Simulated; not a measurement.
What PBE and CCSDT(Q) cost for Al2NH

Al2NH has 4 atoms, and is taken here as neutral and with spin multiplicity 3, which need not be its ground state. A run at the CCSDT(Q)/cc-pVDZ level (55 basis functions) needed 2.2 min, on 1 thread of an Arm Neoverse V1. Every run below took under five minutes.

Neighbour distances: Al–Al 2.59 Å, Al–N 1.75 Å, Al–H 1.60 Å. Single points, run with an electronic-structure code. Settings: cc-pVDZ (55 functions). Hardware for each run: 1 thread of an Arm Neoverse V1.

Method            Energy (hartree)  Correlation energy (hartree)  Wall time  Notes
PBE               −539.71312        –                             13 s       unrestricted
B97M-V            −539.92401        –                             41 s       unrestricted
r²SCAN            −539.96308        –                             30 s       unrestricted
HF                −538.74731        –                             8.5 s      unrestricted
B3LYP             −540.08618        –                             9.0 s      unrestricted
PBE0              −539.75072        –                             6.5 s      unrestricted
ωB97M-V           −539.98585        –                             37 s       unrestricted
B2PLYP            −539.74613        –                             19 s       11 frozen orbitals; unrestricted
RPA@PBE           −539.14795        −0.46524                      17 s       11 frozen orbitals; unrestricted
SC-NEVPT2(10,10)  −538.96031        –                             1.9 min    frozen core; restricted open-shell
CCSD(T)           −539.01083        −0.29754                      59 s       11 frozen orbitals; restricted open-shell
CCSDT(Q)          −539.01537        −0.30207                      2.2 min    11 frozen orbitals; restricted open-shell

No ratio to PBE is drawn for the higher levels, because of different settings or searches for a lower state. Some correlated runs don't start from the lowest Hartree–Fock determinant. ⟨S²⟩ of the unrestricted determinant reaches 2.66, against 2.00 for a pure spin state. CCSDT(Q) lies 4.54 millihartree below CCSD(T). The T1 diagnostic reaches 0.074, so coupled cluster is less dependable here than usual.

The CCSDT(Q) run was launched with:
    dft run in.yaml --threads 1 --pin off --events-out ev --progress --plain --max-ram 2393MiB

Each time is the wall time of a single run on a shared host, where other jobs can slow it. The program was a development build of December 2026, and later builds may differ in speed. Unless noted, its times include a search for a lower state from other starts. Results belong to these settings; their convergence is not shown here.
